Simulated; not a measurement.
# Fe4Co: results and run times by method

Fe4Co has 5 atoms, and is taken here with a charge of +1 and with spin multiplicity 15, which need not be its ground state. A run at the RPA@PBE/def2-TZVP level (225 basis functions) needed 38 s, on 4 threads of an Intel Xeon at 2.5 GHz, building on an earlier run.

Neighbour distances: Fe–Co 2.25 Å, Fe–Fe 2.31 to 2.37 Å. Single points, computed with an electronic-structure code. Settings: def2-TZVP (225 functions); unrestricted; no search from other starts; started from an earlier run. Hardware for each run: 4 threads of an Intel Xeon at 2.5 GHz.
- PBE-D4 (also forces): 24 s; energy −6436.39244 hartree
- revPBE-D4: 19 s; energy −6437.06752 hartree
- r²SCAN-D4: 2.5 min; energy −6437.40345 hartree
- PBE0-D4: 2.6 min; energy −6436.25016 hartree
- MP2 (25 frozen orbitals): 3.8 min; energy −6433.02064 hartree, correlation energy −2.42804 hartree
- RPA@PBE (25 frozen orbitals): 38 s; energy −6433.96221 hartree, correlation energy −4.27490 hartree

No ratio to PBE-D4 is drawn for the higher levels, since the runs differ in settings. ⟨S²⟩ of the unrestricted determinant reaches 58.86, against 56.00 for a pure spin state.

The RPA@PBE run was launched with `dft run in.yaml --threads 4 --pin off --events-out ev --progress --plain --max-ram 4787MiB`.

Each time is the wall time of a single run on a host shared with other jobs, which makes it rough. The times of the program are those of a development build of December 2026. The results hold for the settings shown, and need not be converged.
